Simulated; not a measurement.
# Timings for Ga48N48H: PBE, HSE06 and more

The system is a supercell of composition Ga48N48H with a charge of +1 per cell. A run at the HSE06 level (97 atoms, 1×1×1 k mesh) needed 56 s, on one NVIDIA H100 GPU and 4 threads of an AMD EPYC 7R13 (Zen 3). Every run below took under a minute.

Cell: 97 atoms, edges of 9.548, 11.025 and 10.371 Å, angles of 90°, 11.26 Å³ per atom. Single points with forces, populations and analysis of states, computed with an electronic-structure code. Settings: no spin polarisation.
- PBE (plane waves to 420 eV with PAW; 1×1×1 shifted mesh; symmetry off): 5.2 s on one NVIDIA H100 GPU and 4 threads of an AMD EPYC 7R13 (Zen 3); gap 3.03 eV, largest force 0.255 eV/Å
- PBEsol (plane waves to 420 eV with PAW; 1×1×1 mesh): 3.9 s on one NVIDIA H100 GPU and 4 threads of an AMD EPYC 7R13 (Zen 3); gap 1.83 eV, largest force 0.199 eV/Å
- r²SCAN (plane waves to 500 eV with PAW; 1×1×1 shifted mesh; symmetry off): 7.2 s on one NVIDIA GB300 GPU and 8 threads of an Arm Neoverse V2; gap 3.44 eV, largest force 0.620 eV/Å
- HSE06 (plane waves to 420 eV with PAW; 1×1×1 mesh): 56 s on one NVIDIA H100 GPU and 4 threads of an AMD EPYC 7R13 (Zen 3); gap 3.19 eV, largest force 0.795 eV/Å

No ratio to PBE is drawn for r²SCAN or HSE06, since the runs differ in hardware or settings. From PBEsol to HSE06 the gap goes from 1.83 to 3.19 eV.

Starting cell: 97 atoms, edges of 9.548, 11.025 and 10.371 Å, angles of 90°, 11.26 Å³ per atom. Its atoms' positions may differ from those above. Relaxation of the atoms, computed with an electronic-structure code. Further output: populations and analysis of states. Settings: plane waves to 420 eV with PAW; a 1×1×1 shifted k mesh; no spin polarisation; symmetry off. HSE06 took 48 s on one NVIDIA GB200 GPU and 8 threads of an Arm Neoverse V2. Result: gap 4.32 eV.

The HSE06 (single point) run was launched with `dft run in.yaml --threads 4 --pin off --max-ram 42750MiB --runs-dir r --events-out ev --progress --plain --backend cuda --devices 0, --max-vram 37GiB`.

Times are wall-clock times, each measured once on a shared host, where other jobs can slow it. Other jobs may have used the GPU too. The times of the program are those of a development build of December 2026. Gaps lie between the cell's highest filled and lowest empty level on the k mesh. The results hold for the settings shown, and need not be converged.
